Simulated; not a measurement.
# Sn2SeF6 at 3 levels of theory: results, times and hardware

Sn2SeF6 has 9 atoms, and is taken here as neutral and with spin multiplicity 3, which need not be its ground state. A run at the PBE0-D4/def2-SVP level (168 basis functions) took 11 s, on 4 threads of an AMD EPYC 7R43 (Zen 3). Every run below took under a minute.

Neighbour distances: Sn–Sn 3.40 Å, Sn–Se 2.47 to 2.59 Å, Sn–F 1.91 to 2.32 Å. Single points, computed with an electronic-structure code. Settings: def2-SVP (168 functions); unrestricted; no search from other starts; core potential. Hardware for each run: 4 threads of an AMD EPYC 7R43 (Zen 3).

| Method | Energy (hartree) | Wall time | Notes |
| --- | --- | --- | --- |
| PBE-D4 | −3427.63090 | 4.7 s | started from an earlier run |
| r²SCAN-D4 | −3428.44953 | 13 s | started from an earlier run |
| PBE0-D4 | −3427.69598 | 11 s |  |

No ratio to PBE-D4 is drawn for r²SCAN-D4 or PBE0-D4, because of different settings or a start from an earlier run.

The PBE0-D4 run was launched with `dft run in.yaml --threads 4 --pin off --events-out ev --progress --plain --max-ram 4787MiB`.

Times are wall-clock times, each measured once on a shared host, where other jobs can slow it. The times of the program are those of a development build of December 2026. The results hold for the settings shown, and need not be converged.
